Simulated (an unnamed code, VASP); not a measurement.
# What r²SCAN cost for LuPO4

The system is a crystal of composition LuPO4. A relaxation of cell and atoms at the r²SCAN+rVV10 level (6 atoms, 6×6×4 k mesh) finished in 31 min in VASP, with 1 MPI rank on an Intel Xeon.

Starting cell: 6 atoms, space group P4/mmm, edges of 3.409, 3.409 and 5.109 Å, angles of 90°, 9.90 Å³ per atom. Relaxation of cell and atoms, computed with VASP 6.6.1. Settings: plane waves to 660 eV with PAW (Lu, O, P); a 6×6×4 k mesh; no spin polarisation. r²SCAN+rVV10 took 31 min with 1 MPI rank on an Intel Xeon. Result: relaxed volume 9.92 Å³/atom, no gap.

The time of r²SCAN+rVV10 includes a first relaxation with PBE, which took 7.8 min.

Starting cell: 6 atoms, space group P4/mmm, edges of 3.598, 3.598 and 5.178 Å, angles of 90°, 11.17 Å³ per atom. Relaxation of cell and atoms, run with the unnamed code. Further output: fields on a grid. Settings: plane waves to 420 eV with PAW; a 6×6×4 k mesh; no spin polarisation; PBEsol on 2 threads of an Arm Neoverse V1. Result: relaxed volume 9.90 Å³/atom, no gap.

Each step of the r²SCAN+rVV10 run was launched with `mpirun -np 1 vasp_std > vasp.out`.

Times are wall-clock times, each measured once on a shared host, where other jobs can slow it. The unnamed code was a development build of December 2026. Results belong to these settings; their convergence is not shown here.
